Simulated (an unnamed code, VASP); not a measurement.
# How long does HSE06 take for HfO2?

The system is a periodic cell of composition HfO2. A run at the HSE06 level (48 atoms, 1×1×1 k mesh) needed 26 s in the unnamed code, on one NVIDIA H100 GPU and 4 threads of an AMD EPYC 7R13 (Zen 3).

Cell: 48 atoms, space group Pca2_1, edges of 8.930 Å, angles of 107.3°, 110.8° and 110.3°, 11.41 Å³ per atom. Single points with forces and stress, run with the unnamed code. Settings: no spin polarisation. Each one ran with one NVIDIA H100 GPU and 4 threads of an AMD EPYC 7R13 (Zen 3).

| Method | Basis | k mesh | Gap (eV) | Pressure (GPa) | Largest force (eV/Å) | Wall time |
| --- | --- | --- | --- | --- | --- | --- |
| PBE | PAW, 420 eV | 1×1×1 shifted | 4.86 | −0.1 | 0.025 | 11 s |
| r²SCAN | PAW, 500 eV | 1×1×1 | 5.01 | −6.0 | 0.121 | 13 s |
| HSE06 | PAW, 420 eV | 1×1×1 | 6.16 | −6.1 | 0.169 | 26 s |

No ratio to PBE is drawn for r²SCAN or HSE06, since the runs differ in settings.

The cell is the same as above. Single points with forces and stress, run with VASP 6.6.1. Settings: a 1×1×1 k mesh; no spin polarisation.

| Method | Basis | Gap (eV) | Pressure (GPa) | Largest force (eV/Å) | Notes |
| --- | --- | --- | --- | --- | --- |
| PBE | PAW (Hf_pv, O), 600 eV | 4.46 | −3.7 | 0.140 |  |
| r²SCAN | PAW (Hf_pv, O), 660 eV | 4.96 | −9.7 | 0.177 |  |
| HSE06 | PAW (Hf_pv, O), 520 eV | 6.08 | −10.8 | 0.222 | PRECFOCK = Fast |

Each step of the HSE06 (VASP) run was launched with `mpirun -np 1 vasp_gam > vasp.out`.

Times are wall-clock times, each measured once on a host shared with other jobs, which makes it rough. Other jobs may have used the GPU too. The unnamed code was a development build of December 2026, and later builds may differ in speed. Gaps are read on the k mesh, which can miss the band edges. The 1×1×1 mesh is coarse, and a denser one would cost more. Results belong to these settings; their convergence is not shown here.
